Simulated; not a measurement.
# How long does B3LYP take for C6MoO6?

C6MoO6 has 13 atoms, and is taken here with a charge of −1 and with spin multiplicity 2. A run at the B3LYP-D4/def2-TZVPPD level (518 basis functions) needed 75 s, on 8 threads of an Intel Xeon 6975P-C (Granite Rapids).

Neighbour distances: Mo–C 2.04 Å, C–O 1.16 Å. Single points, run with an electronic-structure code. Settings: def2-TZVPPD (518 functions); unrestricted; core potential. Each run used 8 threads of an Intel Xeon 6975P-C (Granite Rapids).
- LDA: 15 s; energy −743.34604 hartree
- PBE-D4: 21 s; energy −748.02162 hartree
- r²SCAN-D4: 34 s; energy −748.38828 hartree
- B3LYP-D4: 75 s; energy −748.71307 hartree
- PBE0-D4: 79 s; energy −747.91250 hartree
- ωB97M-V: 2.4 min; energy −748.39151 hartree

No ratio to PBE-D4 is drawn for the higher levels, because of searches for a lower state.

The B3LYP-D4 run was launched with `dft run input.yaml --threads 8 --pin off --max-ram 22528MiB --backend cpu --events-out ev --progress --plain --runs-dir out`.

Times are wall-clock times, each measured once on a host shared with other jobs, which makes it rough. The times of the program are those of a development build of December 2026. Unless noted, its times include a search for a lower state from other starts. Results belong to these settings; their convergence is not shown here.
